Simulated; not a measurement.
# C4H8S at 8 levels of theory: results, times and hardware

C4H8S (SMILES CC1CC1S) has 13 atoms, and is taken here as neutral and with spin multiplicity 1. A run at the CCSD(T)/def2-TZVPP level (278 basis functions) took 1.9 min, on 4 threads of an AMD EPYC 9R14 (Zen 4). Every run below took under five minutes.

Neighbour distances: C–S 1.78 Å, C–C 1.50 Å, S–H 1.34 Å, C–H 1.08 to 1.09 Å. Single points, run with an electronic-structure code. Each run used 4 threads of an AMD EPYC 9R14 (Zen 4).

| Method | Basis | Energy (hartree) | Correlation energy (hartree) | HOMO–LUMO gap (eV) | Dipole (D) | Wall time | Notes |
| --- | --- | --- | --- | --- | --- | --- | --- |
| PBE-D4 | def2-TZVPP (278 functions) | −555.09120 | – | 5.19 | 1.69 | 1.9 s | also forces |
| r²SCAN-D4 | def2-TZVPP (278 functions) | −555.34907 | – | 5.80 | 1.77 | 3.1 s | also forces |
| B3LYP-D4 | def2-TZVPP (278 functions) | −555.51187 | – | 6.86 | 1.68 | 3.5 s | also forces |
| PBE0-D4 | def2-TZVPP (278 functions) | −555.15067 | – | 7.38 | – | 2.2 s |  |
| ωB97X-V | def2-TZVPP (278 functions) | −555.37230 | – | 11.83 | – | 5.0 s |  |
| B2PLYP | def2-TZVPP (278 functions) | −555.19259 | – | – | – | 4.2 s | 9 frozen orbitals |
| MP2 | def2-QZVPP (538 functions) | −554.63462 | −0.91912 | – | – | 18 s | 9 frozen orbitals |
| CCSD(T) | def2-TZVPP (278 functions) | −554.64950 | −0.95256 | – | – | 1.9 min | 9 frozen orbitals |

At the same numerical settings on the same kind of machine, r²SCAN-D4/def2-TZVPP took about 1.7 times as long as PBE-D4/def2-TZVPP, and B3LYP-D4/def2-TZVPP about 1.9 times. No ratio to PBE-D4/def2-TZVPP is drawn for the other higher levels, since the runs differ in settings.

The CCSD(T)/def2-TZVPP run was launched with `dft run in.yaml --threads 4 --pin off --events-out ev --progress --plain --max-ram 10444MiB`.

Each time is the wall time of a single run on a host shared with other jobs, which makes it rough. The times of the program are those of a development build of December 2026. Unless noted, its times include a search for a lower state from other starts. The results hold for the settings shown, and need not be converged.
